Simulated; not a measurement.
# How long does CCSD(T) take for FeH2S2?

FeH2S2 has 5 atoms, and is taken here as neutral and with spin multiplicity 5, which need not be its ground state. A run at the CCSD(T)/def2-TZVPP level (176 basis functions) needed 9.8 min, on 4 threads of an Arm Neoverse V2, building on an earlier run. Every run below took under ten minutes.

Neighbour distances: Fe–S 2.20 Å, S–H 1.35 Å. Single points, computed with an electronic-structure code. Settings: unrestricted; no search from other starts. Each one ran with 4 threads of an Arm Neoverse V2.

| Method | Basis | Energy (hartree) | Correlation energy (hartree) | Wall time | Notes |
| --- | --- | --- | --- | --- | --- |
| PBE-D4 | def2-TZVP (131 functions) | −2060.82079 | – | 4.4 s | started from an earlier run |
| B97M-V | def2-TZVP (131 functions) | −2060.90869 | – | 20 s | started from an earlier run |
| r²SCAN-D4 | def2-TZVP (131 functions) | −2061.32759 | – | 11 s | started from an earlier run |
| HF | 6-31G (57 functions) | −2058.46844 | – | 0.65 s |  |
| B3LYP-D4 | def2-TZVP (131 functions) | −2061.46991 | – | 6.5 s | started from an earlier run |
| PBE0-D4 | def2-TZVP (131 functions) | −2060.89653 | – | 5.5 s | started from an earlier run |
| PBE-QIDH | def2-TZVP (131 functions) | −2060.54762 | – | 7.5 s | 15 frozen orbitals; started from an earlier run |
| MP2 | def2-TZVP (131 functions) | −2059.53714 | −0.76604 | 2.1 s | 15 frozen orbitals; started from an earlier run |
| RPA@PBE | def2-TZVP (131 functions) | −2059.91815 | −1.28478 | 3.7 s | 15 frozen orbitals; started from an earlier run |
| CCSD(T) | def2-TZVPP (176 functions) | −2059.72979 | −0.95384 | 9.8 min | 15 frozen orbitals; started from an earlier run |

No ratio to PBE-D4/def2-TZVP is drawn for the higher levels, because of different settings or a start from an earlier run.

The CCSD(T)/def2-TZVPP run was launched with `dft run in.yaml --threads 4 --pin off --events-out ev --progress --plain --max-ram 3916MiB`.

Times are wall-clock times, each measured once on a shared host, where other jobs can slow it. The times of the program are those of a development build of December 2026. The results hold for the settings shown, and need not be converged.
